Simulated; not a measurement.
# How long does PBE0 take for GeSi2H4Se?

GeSi2H4Se has 8 atoms, and is taken here as neutral and with spin multiplicity 3, which need not be its ground state. A run at the PBE0/def2-TZVPD level (233 basis functions) needed 24 s, on 2 threads of an Arm Neoverse V2.

Neighbour distances include: Ge–Se 2.38 Å, Si–Se 2.32 Å, Ge–Si 2.49 Å, Si–Si 2.33 Å. Single point, run with an electronic-structure code. Settings: def2-TZVPD (233 functions); unrestricted. PBE0 took 24 s on 2 threads of an Arm Neoverse V2. Result: energy −5059.16584 hartree.

Another geometry was used too. Neighbour distances include: Ge–Se 2.37 Å, Si–Se 2.38 Å, Ge–Si 2.52 Å, Si–Si 2.35 Å. Single point, computed with an electronic-structure code. Settings: def2-SVP (120 functions); unrestricted; no search from other starts. r²SCAN-D4 took 4.8 s on 2 threads of an Arm Neoverse V2. Result: energy −5059.12748 hartree.

The PBE0/def2-TZVPD run was launched with `dft run input.yaml --threads 2 --pin off --max-ram 4350MiB --events-out events.jsonl --progress --plain --runs-dir runs`.

Each time is the wall time of a single run on a shared host, where other jobs can slow it. The times of the program are those of a development build of December 2026. Unless noted, its times include a search for a lower state from other starts. Results belong to these settings; their convergence is not shown here.
